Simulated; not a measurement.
The cost of calculations on AlSnH4OCl

AlSnH4OCl has 8 atoms, and is taken here with a charge of +1 and with spin multiplicity 2. A run at the CCSD(T)/def2-SVP level (96 basis functions) needed 24 s, on 2 threads of an Intel Xeon Platinum 8259CL (Cascade Lake). Every run below took under a minute.

Neighbour distances include: Sn–Cl 2.63 Å, Al–Cl 2.35 Å, Al–O 1.95 Å, Al–H 1.57 Å. Single points, computed with an electronic-structure code. Settings: unrestricted; core potential. Each run used 2 threads of an Intel Xeon Platinum 8259CL (Cascade Lake).

Method   Basis                       Energy (hartree)  Correlation energy (hartree)  Wall time  Notes
PBE0     def2-TZVPD (221 functions)  −994.10456        –                             45 s       also forces
MP2      def2-TZVPP (221 functions)  −992.69636        −0.79957                      36 s       15 frozen orbitals
CCSD(T)  def2-SVP (96 functions)     −992.07778        −0.51954                      24 s       15 frozen orbitals

No ratio to PBE0/def2-TZVPD is drawn for MP2/def2-TZVPP or CCSD(T)/def2-SVP, since the runs differ in settings.

The CCSD(T)/def2-SVP run was launched with:
    dft run input.yaml --threads 2 --pin off --max-ram 4350MiB --events-out events.jsonl --progress --plain --runs-dir runs

Times are wall-clock times, each measured once on a shared host, where other jobs can slow it. The times of the program are those of a development build of December 2026. Unless noted, its times include a search for a lower state from other starts. Results belong to these settings; their convergence is not shown here.
